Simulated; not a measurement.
CH3BClFZn: results and run times by method

CH3BClFZn (SMILES F[B]([ZnH])CCl) has 8 atoms, and is taken here as neutral and with spin multiplicity 1. A run at the CCSD(T)/def2-TZVPP level (241 basis functions) took 3.4 min, on 4 threads of an Arm Neoverse V1.

Neighbour distances include: Zn–B 2.10 Å, C–Cl 1.80 Å, B–F 1.33 Å, B–C 1.58 Å. Single points, run with an electronic-structure code. Each one ran with 4 threads of an Arm Neoverse V1.

Method     Basis                       Energy (hartree)  Correlation energy (hartree)  HOMO–LUMO gap (eV)  Dipole (D)  Wall time  Notes
PBE-D4     def2-TZVPP (241 functions)  −2403.66867       –                             3.30                1.71        2.9 s      also forces
r²SCAN-D4  def2-TZVPP (241 functions)  −2404.18120       –                             3.81                1.77        6.0 s      also forces
PBE0-D4    def2-TZVPP (241 functions)  −2403.73196       –                             5.36                –           3.6 s
ωB97M-V    def2-TZVPP (241 functions)  −2404.13169       –                             9.28                1.74        14 s       also forces
ωB97X-V    def2-TZVPP (241 functions)  −2404.01974       –                             9.69                –           9.0 s
B2PLYP     def2-TZVPP (241 functions)  −2403.78139       –                             –                   –           6.5 s      17 frozen orbitals
MP2        def2-QZVPP (431 functions)  −2402.51413       −1.31225                      –                   –           22 s       17 frozen orbitals
CCSD(T)    def2-TZVPP (241 functions)  −2402.38815       −1.24717                      –                   –           3.4 min    17 frozen orbitals

On like hardware and at like settings, r²SCAN-D4/def2-TZVPP took about 2.1 times as long as PBE-D4/def2-TZVPP, and ωB97M-V/def2-TZVPP about 4.7 times. No ratio to PBE-D4/def2-TZVPP is drawn for the other higher levels, since the runs differ in settings.

The CCSD(T)/def2-TZVPP run was launched with:
    dft run in.yaml --threads 4 --pin off --events-out ev --progress --plain --max-ram 10444MiB

Each time is the wall time of a single run on a shared host, where other jobs can slow it. The times of the program are those of a development build of December 2026. Unless noted, its times include a search for a lower state from other starts. Results belong to these settings; their convergence is not shown here.
